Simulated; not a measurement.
Timings for Si2NH7Se: PBE, CCSD(T) and more

Si2NH7Se (SMILES [SiH3]N[SiH2][SeH]) has 11 atoms, and is taken here as neutral and with spin multiplicity 1. A run at the CCSD(T)/def2-TZVPP level (261 basis functions) took 3.5 min, on 4 threads of an Arm Neoverse V2.

Neighbour distances include: Si–Se 2.28 Å, Si–N 1.72 to 1.73 Å, Se–H 1.47 Å, Si–H 1.48 to 1.49 Å. Single points, computed with an electronic-structure code. Hardware for each run: 4 threads of an Arm Neoverse V2.

Method     Basis                       Energy (hartree)  Correlation energy (hartree)  HOMO–LUMO gap (eV)  Dipole (D)  Wall time  Notes
PBE-D4     def2-TZVPP (261 functions)  −3038.88281       –                             4.99                1.81        2.8 s      also forces
r²SCAN-D4  def2-TZVPP (261 functions)  −3039.52277       –                             5.68                1.92        6.0 s      also forces
B3LYP-D4   def2-TZVPP (261 functions)  −3039.71877       –                             6.49                1.86        6.5 s      also forces
PBE0-D4    def2-TZVPP (261 functions)  −3039.02777       –                             6.96                –           4.0 s
ωB97X-V    def2-TZVPP (261 functions)  −3039.28939       –                             11.19               –           9.0 s
B2PLYP     def2-TZVPP (261 functions)  −3038.94924       –                             –                   –           7.0 s      20 frozen orbitals
MP2        def2-QZVPP (496 functions)  −3037.51054       −1.07730                      –                   –           27 s       20 frozen orbitals
CCSD(T)    def2-TZVPP (261 functions)  −3037.18184       −0.81751                      –                   –           3.5 min    20 frozen orbitals

With matching settings and hardware, r²SCAN-D4/def2-TZVPP took about 2.2 times as long as PBE-D4/def2-TZVPP, and B3LYP-D4/def2-TZVPP about 2.4 times. No ratio to PBE-D4/def2-TZVPP is drawn for the other higher levels, since the runs differ in settings.

The CCSD(T)/def2-TZVPP run was launched with:
    dft run in.yaml --threads 4 --pin off --events-out ev --progress --plain --max-ram 10444MiB

Times are wall-clock times, each measured once on a host shared with other jobs, which makes it rough. The times of the program are those of a development build of December 2026. Unless noted, its times include a search for a lower state from other starts. Results belong to these settings; their convergence is not shown here.
